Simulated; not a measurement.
C3H6Cl3Si: results and run times by method

C3H6Cl3Si has 13 atoms, and is taken here as neutral and with spin multiplicity 2. A run at the CCSD(T)/def2-TZVPP level (345 basis functions) finished in 30 s, on one NVIDIA H100 GPU and 4 threads of an AMD EPYC 7R13 (Zen 3). Every run below took under a minute.

Neighbour distances: Si–Cl 2.05 to 2.06 Å, C–C 1.33 to 1.49 Å, C–H 1.08 to 1.09 Å. No bond of normal length joins C3H6 and SiCl3, which come within 3.09 Å. Single points, run with an electronic-structure code. Settings: unrestricted.

Method     Basis                       Energy (hartree)  Correlation energy (hartree)  Wall time  Hardware                                            Notes
LDA        def2-TZVPP (345 functions)  −1781.47312       –                             6.0 s      1 × NVIDIA H100 + 4 threads, AMD EPYC 7R13 (Zen 3)
PBE-D4     def2-TZVPP (345 functions)  −1787.34408       –                             6.0 s      1 × NVIDIA H100 + 4 threads, AMD EPYC 7R13 (Zen 3)
B97M-V     def2-TZVPP (345 functions)  −1787.78008       –                             4.9 s      1 × NVIDIA H100 + 4 threads, AMD EPYC 7R13 (Zen 3)
r²SCAN-D4  def2-TZVPP (345 functions)  −1788.02358       –                             3.7 s      1 × NVIDIA H100 + 4 threads, AMD EPYC 7R13 (Zen 3)
HF         STO-3G (57 functions)       −1765.12656       –                             1.9 s      4 threads, AMD EPYC 7R13 (Zen 3)
B3LYP-D4   def2-TZVPP (345 functions)  −1788.29703       –                             4.2 s      1 × NVIDIA H100 + 4 threads, AMD EPYC 7R13 (Zen 3)
PBE0-D4    def2-TZVPP (345 functions)  −1787.49711       –                             6.0 s      1 × NVIDIA H100 + 4 threads, AMD EPYC 7R13 (Zen 3)
ωB97M-V    def2-TZVPP (345 functions)  −1788.05547       –                             5.5 s      1 × NVIDIA H100 + 4 threads, AMD EPYC 7R13 (Zen 3)
B2PLYP     def2-TZVPP (345 functions)  −1787.58166       –                             5.5 s      1 × NVIDIA H100 + 4 threads, AMD EPYC 7R13 (Zen 3)  23 frozen orbitals
MP2        def2-QZVPP (631 functions)  −1786.04069       −1.27166                      7.5 s      1 × NVIDIA H100 + 4 threads, AMD EPYC 7R13 (Zen 3)  23 frozen orbitals
RPA@PBE    def2-TZVPP (345 functions)  −1786.59538       −1.96369                      10 s       1 × NVIDIA H100 + 4 threads, AMD EPYC 7R13 (Zen 3)  23 frozen orbitals
CCSD(T)    def2-TZVPP (345 functions)  −1786.02711       −1.31040                      30 s       1 × NVIDIA H100 + 4 threads, AMD EPYC 7R13 (Zen 3)  23 frozen orbitals

No ratio to PBE-D4/def2-TZVPP is drawn for the higher levels, because of different settings or searches for a lower state. ⟨S²⟩ of the unrestricted determinant reaches 1.01, against 0.75 for a pure spin state.

The CCSD(T)/def2-TZVPP run was launched with:
    dft run in.yaml --threads 4 --pin off --events-out ev --progress --plain --max-ram 66560MiB --backend cuda --devices 0, --max-vram 37GiB

Times are wall-clock times, each measured once on a host shared with other jobs, which makes it rough. Other jobs may have used the GPU too. The program was a development build of December 2026, and later builds may differ in speed. Unless noted, its times include a search for a lower state from other starts. The results hold for the settings shown, and need not be converged.
